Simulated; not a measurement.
# Timings for ScCu3Se3: PBE and r²SCAN

The system is a crystal of composition ScCu3Se3. A run at the r²SCAN level (14 atoms, 5×5×5 k mesh) needed 1.8 min, on 1 thread of an Intel Xeon Platinum 8488C (Sapphire Rapids). Every run below took under five minutes.

Cell: 14 atoms, space group R-3, edges of 7.502 Å, angles of 54°, 18.36 Å³ per atom. Single points with forces, stress, populations and field gradients, computed with an electronic-structure code. Settings: a 5×5×5 k mesh; no spin polarisation. Each run used 1 thread of an Intel Xeon Platinum 8488C (Sapphire Rapids).
- PBE (plane waves to 420 eV with PAW): 53 s; gap 0.83 eV, pressure 2.0 GPa, largest force 0.082 eV/Å
- r²SCAN (plane waves to 500 eV with PAW; also fields on a grid): 1.8 min; gap 1.06 eV, pressure 0.1 GPa, largest force 0.130 eV/Å

No ratio is drawn from the two times, since the runs differ in settings.

The r²SCAN run was launched with `dft run input.yaml --threads 1 --pin off --max-ram 3072MiB --backend cpu --events-out ev --progress --plain --runs-dir out`.

Times are wall-clock times, each measured once on a shared host, where other jobs can slow it. The program was a development build of December 2026, and later builds may differ in speed. Gaps are read on the k mesh, which can miss the band edges. Results belong to these settings; their convergence is not shown here.
